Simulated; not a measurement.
The cost of calculations on In2As

In2As has 3 atoms, and is taken here with a charge of −1 and with spin multiplicity 1. A run at the PBE0-D4/def2-TZVPD level (166 basis functions) needed 3.8 s, on 2 threads of an Arm Neoverse V2, building on an earlier run. Every run below took under ten seconds.

Neighbour distances: In–As 2.70 Å. Single points, run with an electronic-structure code. Settings: def2-TZVPD (166 functions); no search from other starts; core potential; started from an earlier run. Each run used 2 threads of an Arm Neoverse V2.

Method     Energy (hartree)  HOMO–LUMO gap (eV)  Wall time
PBE-D4     −2615.95562       1.66                2.3 s
r²SCAN-D4  −2616.40202       1.94                5.5 s
PBE0-D4    −2616.00215       2.84                3.8 s

No ratio to PBE-D4 is drawn for r²SCAN-D4 or PBE0-D4, because of a start from an earlier run.

The PBE0-D4 run was launched with:
    dft run in.yaml --threads 2 --pin off --events-out ev --progress --plain --max-ram 4352MiB

Each time is the wall time of a single run on a host shared with other jobs, which makes it rough. The program was a development build of December 2026, and later builds may differ in speed. Results belong to these settings; their convergence is not shown here.
